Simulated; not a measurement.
# Timings for C3H2Al: HF and r²SCAN

C3H2Al (SMILES [C]1C=[C][AlH]1) has 6 atoms, and is taken here as neutral and with spin multiplicity 2. A run at the r²SCAN-D4/def2-SVP level (70 basis functions) took 4.2 s, on 1 thread of an Arm Neoverse V1. Every run below took under ten seconds.

Neighbour distances: Al–C 1.95 Å, C–C 1.37 Å, Al–H 1.55 Å, C–H 1.07 Å. Single points, computed with an electronic-structure code. Settings: unrestricted. Each one ran with 1 thread of an Arm Neoverse V1.
- r²SCAN-D4 (def2-SVP, 70 functions; no search from other starts): 4.2 s; energy −357.47447 hartree
- HF (STO-3G, 26 functions): 0.48 s; energy −352.15889 hartree

No ratio is drawn from the two times, since the runs differ in settings. ⟨S²⟩ of the unrestricted determinant reaches 1.68, against 0.75 for a pure spin state.

The r²SCAN-D4/def2-SVP run was launched with `dft run input.yaml --threads 1 --pin off --max-ram 2610MiB --events-out events.jsonl --progress --plain --runs-dir runs`.

Each time is the wall time of a single run on a host shared with other jobs, which makes it rough. The program was a development build of December 2026, and later builds may differ in speed. Unless noted, its times include a search for a lower state from other starts. The results hold for the settings shown, and need not be converged.
